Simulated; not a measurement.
# CH4AlGeIn at 2 levels of theory: results, times and hardware

CH4AlGeIn has 8 atoms, and is taken here as neutral and with spin multiplicity 1. A run at the r²SCAN-D4/def2-SVP level (110 basis functions) finished in 2.9 s, on 2 threads of an Arm Neoverse V1. Every run below took under ten seconds.

Neighbour distances include: In–Ge 2.94 Å, In–Al 2.97 Å, Al–Ge 2.43 Å, Ge–C 2.19 Å. No bond of normal length joins CH3AlGeIn and H, which come within 1.97 Å. Single points, run with an electronic-structure code. Hardware for each run: 2 threads of an Arm Neoverse V1.
- r²SCAN-D4 (def2-SVP, 110 functions; no search from other starts; core potential): 2.9 s; energy −2549.68836 hartree
- HF (STO-3G, 63 functions): 0.78 s; energy −8013.18755 hartree

No ratio is drawn from the two times, since the runs differ in settings.

The r²SCAN-D4/def2-SVP run was launched with `dft run input.yaml --threads 2 --pin off --max-ram 4350MiB --events-out events.jsonl --progress --plain --runs-dir runs`.

Each time is the wall time of a single run on a shared host, where other jobs can slow it. The times of the program are those of a development build of December 2026. Unless noted, its times include a search for a lower state from other starts. Results belong to these settings; their convergence is not shown here.
